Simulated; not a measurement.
# How long does r²SCAN take for C2HNaP2?

C2HNaP2 has 6 atoms, and is taken here as neutral and with spin multiplicity 1. A run at the r²SCAN-D4/def2-SVP level (84 basis functions) took 6.0 s, on 1 thread of an Intel Xeon at 2.5 GHz (Skylake/Cascade Lake). Every run below took under ten seconds.

Neighbour distances include: P–P 2.12 Å, Na–P 2.61 to 2.85 Å, C–P 1.77 to 2.07 Å, Na–C 2.63 Å. Single points, computed with an electronic-structure code. Hardware for each run: 1 thread of an Intel Xeon at 2.5 GHz (Skylake/Cascade Lake).
- r²SCAN-D4 (def2-SVP, 84 functions; no search from other starts): 6.0 s; energy −921.26204 hartree
- HF (STO-3G, 38 functions): 0.96 s; energy −908.87520 hartree

No ratio is drawn from the two times, since the runs differ in settings.

The r²SCAN-D4/def2-SVP run was launched with `dft run input.yaml --threads 1 --pin off --max-ram 2610MiB --events-out events.jsonl --progress --plain --runs-dir runs`.

Each time is the wall time of a single run on a host shared with other jobs, which makes it rough. The times of the program are those of a development build of December 2026. Unless noted, its times include a search for a lower state from other starts. The results hold for the settings shown, and need not be converged.
